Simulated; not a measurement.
# How long does CCSD(T) take for C5H4ClFO2?

C5H4ClFO2 (SMILES O=C1OCC(F)=C1CCl) has 13 atoms, and is taken here as neutral and with spin multiplicity 1. A run at the CCSD(T)/def2-SVP level (150 basis functions) needed 39 s, on 4 threads of an Arm Neoverse V2. Every run below took under a minute.

Neighbour distances include: C–Cl 1.82 Å, C–F 1.33 Å, C–O 1.21 to 1.42 Å, C–C 1.35 to 1.50 Å. Single points, run with an electronic-structure code. Each run used 4 threads of an Arm Neoverse V2.
- MP2 (def2-TZVPP, 346 functions; 13 frozen orbitals): 8.7 s; energy −902.18797 hartree, correlation energy −1.68079 hartree
- CCSD(T) (def2-SVP, 150 functions; 13 frozen orbitals): 39 s; energy −901.24236 hartree, correlation energy −1.41779 hartree

No ratio is drawn from the two times, since the runs differ in settings.

Another geometry was used too. Neighbour distances include: C–Cl 1.80 Å, C–F 1.33 Å, C–O 1.19 to 1.41 Å, C–C 1.33 to 1.50 Å. Single point, computed with an electronic-structure code. Settings: def2-SVP (150 functions); no search from other starts. r²SCAN-D4 took 1.8 s on 4 threads of an Arm Neoverse V2. Result: energy −902.68959 hartree.

The CCSD(T)/def2-SVP run was launched with `dft run input.yaml --threads 4 --pin off --max-ram 7830MiB --events-out events.jsonl --progress --plain --runs-dir runs`.

Each time is the wall time of a single run on a host shared with other jobs, which makes it rough. The program was a development build of December 2026, and later builds may differ in speed. Unless noted, its times include a search for a lower state from other starts. The results hold for the settings shown, and need not be converged.
